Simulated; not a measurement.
# C4H8F2Ge: results and run times by method

C4H8F2Ge (SMILES CCC=[CH][GeH]([F])[F]) has 15 atoms, and is taken here as neutral and with spin multiplicity 3, which need not be its ground state. A run at the PBE0/def2-SVPD level (228 basis functions) needed 12 s, on 4 threads of an Arm Neoverse V1.

Neighbour distances include: Ge–F 1.76 Å, Ge–C 1.93 Å, C–C 1.35 to 1.54 Å, Ge–H 1.55 Å. Single point, computed with an electronic-structure code. Settings: def2-SVPD (228 functions); unrestricted. PBE0 took 12 s on 4 threads of an Arm Neoverse V1. Result: energy −2432.69608 hartree.

Another geometry was used too. Neighbour distances include: Ge–F 1.75 Å, Ge–C 1.96 Å, C–C 1.33 to 1.53 Å, Ge–H 1.50 Å. Single point, computed with an electronic-structure code. Settings: def2-SVP (156 functions); unrestricted; no search from other starts. r²SCAN-D4 took 5.7 s on 4 threads of an Arm Neoverse V1. Result: energy −2433.11823 hartree.

The PBE0/def2-SVPD run was launched with `dft run input.yaml --threads 4 --pin off --max-ram 7830MiB --events-out events.jsonl --progress --plain --runs-dir runs`.

Times are wall-clock times, each measured once on a shared host, where other jobs can slow it. The program was a development build of December 2026, and later builds may differ in speed. Unless noted, its times include a search for a lower state from other starts. Results belong to these settings; their convergence is not shown here.
